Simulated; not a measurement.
# BH2SO at 6 levels of theory: results, times and hardware

BH2SO has 5 atoms, and is taken here as neutral and with spin multiplicity 2. A run at the CCSD(T)/def2-TZVPP level (132 basis functions) took 72 s, on 2 threads of an Intel Xeon at 2.5 GHz. Every run below took under five minutes.

Neighbour distances: S–O 1.48 Å, B–S 1.72 Å, S–H 1.36 Å, B–H 1.18 Å. Single points, run with an electronic-structure code. Settings: def2-TZVPP (132 functions); unrestricted. Hardware for each run: 2 threads of an Intel Xeon at 2.5 GHz.
- PBE-D4: 3.9 s; energy −499.10855 hartree
- r²SCAN-D4: 9.6 s; energy −499.31502 hartree
- B3LYP-D4: 5.5 s; energy −499.41421 hartree
- PBE0-D4: 5.5 s; energy −499.13533 hartree
- ωB97M-V: 13 s; energy −499.32044 hartree
- CCSD(T) (7 frozen orbitals): 72 s; energy −498.70846 hartree, correlation energy −0.55031 hartree

No ratio to PBE-D4 is drawn for the higher levels, because of different settings or searches for a lower state.

The CCSD(T) run was launched with `dft run in.yaml --threads 2 --pin off --events-out ev --progress --plain --max-ram 4352MiB`.

Each time is the wall time of a single run on a shared host, where other jobs can slow it. The times of the program are those of a development build of December 2026. Unless noted, its times include a search for a lower state from other starts. The results hold for the settings shown, and need not be converged.
